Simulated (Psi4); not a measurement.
# MgHSCl at 9 levels of theory: results, times and hardware

MgHSCl has 4 atoms, and is taken here with a charge of +1 and with spin multiplicity 2. A run at the MP3/cc-pVTZ level (116 basis functions) needed 1.9 min in Psi4, on 1 thread of an Intel Xeon Platinum 8259CL (Cascade Lake). Every run below took under five minutes.

Neighbour distances: Mg–Cl 2.18 Å, Mg–S 2.28 Å, S–H 1.35 Å. Single points, run with Psi4 1.11. Settings: cc-pVTZ (116 functions); unrestricted.

| Method | Energy (hartree) | Correlation energy (hartree) | Wall time | Hardware | Notes |
| --- | --- | --- | --- | --- | --- |
| PBE | −1058.40065 | – | 50 s | 1 thread, AMD EPYC 7R43 (Zen 3) |  |
| r²SCAN | −1058.80131 | – | 94 s | 1 thread, AMD EPYC 7R43 (Zen 3) |  |
| HF | −1057.08160 | – | 27 s | 1 thread, Intel Xeon 6975P-C (Granite Rapids) |  |
| B3LYP | −1058.93517 | – | 32 s | 1 thread, Intel Xeon 6975P-C (Granite Rapids) |  |
| M06-2X | −1058.82218 | – | 45 s | 1 thread, Intel Xeon 6975P-C (Granite Rapids) |  |
| PBE0 | −1058.48324 | – | 76 s | 1 thread, Intel Xeon 6975P-C (Granite Rapids) | also forces |
| DSD-PBEP86 | −1058.01311 | – | 67 s | 1 thread, Intel Xeon Platinum 8259CL (Cascade Lake) | 11 frozen orbitals; density fitting for correlation |
| MP2 | −1057.46067 | −0.37907 | 45 s | 1 thread, Intel Xeon 6975P-C (Granite Rapids) | 11 frozen orbitals |
| MP3 | −1057.50037 | −0.41878 | 1.9 min | 1 thread, Intel Xeon Platinum 8259CL (Cascade Lake) | 11 frozen orbitals |

No ratio to PBE is drawn for the higher levels, since the runs differ in hardware or settings.

The MP3 run was launched with `python run_ase.py`.

Each time is the wall time of a single run on a host shared with other jobs, which makes it rough. Results belong to these settings; their convergence is not shown here.
